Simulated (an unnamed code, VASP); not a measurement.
# W4Ag4: results and run times by method

The system is an interface cell of composition W4Ag4. A run at the r²SCAN level (8 atoms, 12×12×2 k mesh) finished in 41 min in VASP, with 1 MPI rank on an AMD EPYC (Zen 5).

Cell: 8 atoms, edges of 2.841, 2.841 and 23.164 Å, angles of 90°, 60.7° and 120°. Single point with forces and stress, run with VASP 6.6.1. Settings: plane waves to 440 eV with PAW (Ag, W_sv); a 12×12×2 k mesh; no spin polarisation. r²SCAN took 41 min with 1 MPI rank on an AMD EPYC (Zen 5). Result: no gap, largest force 0.031 eV/Å.

The time of r²SCAN includes a first step with PBE, which took 11 min.

Another structure of this composition, at the start: 8 atoms, edges of 2.841, 2.841 and 23.070 Å, angles of 90°, 60.2° and 120°. Relaxation of the atoms and part of the cell, computed with the unnamed code. Further output: populations and fields on a grid. Settings: plane waves to 500 eV with PAW; a 12×12×2 k mesh; no spin polarisation; r²SCAN. Result: no gap.

Another structure of this composition, at the start: 8 atoms, edges of 2.933, 2.933 and 22.374 Å, angles of 90°, 60.5° and 120°. Relaxation of the atoms and part of the cell, computed with the unnamed code. Further output: populations and fields on a grid. Settings: plane waves to 420 eV with PAW; a 12×12×2 k mesh; no spin polarisation; PBE. Result: no gap.

Each step of the r²SCAN (VASP) run was launched with `mpirun -np 1 vasp_std > vasp.out`.

Each time is the wall time of a single run on a host shared with other jobs, which makes it rough. The unnamed code was a development build of December 2026. Results belong to these settings; their convergence is not shown here.
